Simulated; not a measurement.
How long does HSE06 take for LiLuO2?

The system is a crystal of composition LiLuO2. A run at the HSE06 level (4 atoms, 6×6×6 k mesh) took 2.9 min, on 2 threads of an Arm Neoverse V1.

Cell: 4 atoms, space group R-3m, edges of 5.330 Å, angles of 35.7°, 11.50 Å³ per atom. Single points with forces and stress, run with an electronic-structure code. Settings: no spin polarisation.

Method  Basis        k mesh    Gap (eV)  Pressure (GPa)  Largest force (eV/Å)  Wall time  Hardware                                        Notes
PBE     PAW, 420 eV  6×6×6     4.22      3.6             0.216                 0.60 s     4 threads, Intel Xeon 6975P-C (Granite Rapids)
r²SCAN  PAW, 500 eV  10×10×10  4.71      0.0             0.003                 11 s       2 threads, Arm Neoverse V1                      also bands on a path
HF      PAW, 420 eV  6×6×6     14.78     7.1             0.101                 3.3 min    2 threads, Arm Neoverse V1                      also bands on a path and fields on a grid
HSE06   PAW, 420 eV  6×6×6     6.07      1.0             0.003                 2.9 min    2 threads, Arm Neoverse V1                      also bands on a path
PBE0    PAW, 420 eV  6×6×6     6.82      1.1             0.007                 2.9 min    2 threads, Arm Neoverse V1                      also bands on a path

No ratio to PBE is drawn for r²SCAN, HSE06 or PBE0, since the runs differ in hardware and settings. From PBE to HSE06 the gap goes from 4.22 to 6.07 eV.

The starting cell is the same as above. Relaxation of cell and atoms, computed with an electronic-structure code. Settings: plane waves to 420 eV with PAW; a 6×6×6 k mesh; no spin polarisation. HSE06 took 5.0 min on 2 threads of an Arm Neoverse V1. Result: relaxed volume 11.60 Å³/atom, gap 6.10 eV.

Starting cell: 4 atoms, space group R-3m, edges of 5.392 Å, angles of 35.5°, 11.82 Å³ per atom. Relaxations of cell and atoms, run with an electronic-structure code. Settings: an 8×8×8 k mesh; no spin polarisation. Each one ran with 2 threads of an Arm Neoverse V1.

Method  Basis        Relaxed volume (Å³/atom)  Gap (eV)  Wall time
LDA     PAW, 420 eV  10.89                     3.92      20 s
r²SCAN  PAW, 500 eV  11.50                     4.71      24 s

No cost ratio is given, since the runs differ in settings.

The HSE06 (single point) run was launched with:
    dft run input.yaml --threads 2 --pin off --max-ram 2211MiB --backend cpu --events-out ev --progress --plain --runs-dir out

Times are wall-clock times, each measured once on a host shared with other jobs, which makes it rough. The times of the program are those of a development build of December 2026. Gaps are read on the k mesh, which can miss the band edges. Results belong to these settings; their convergence is not shown here.
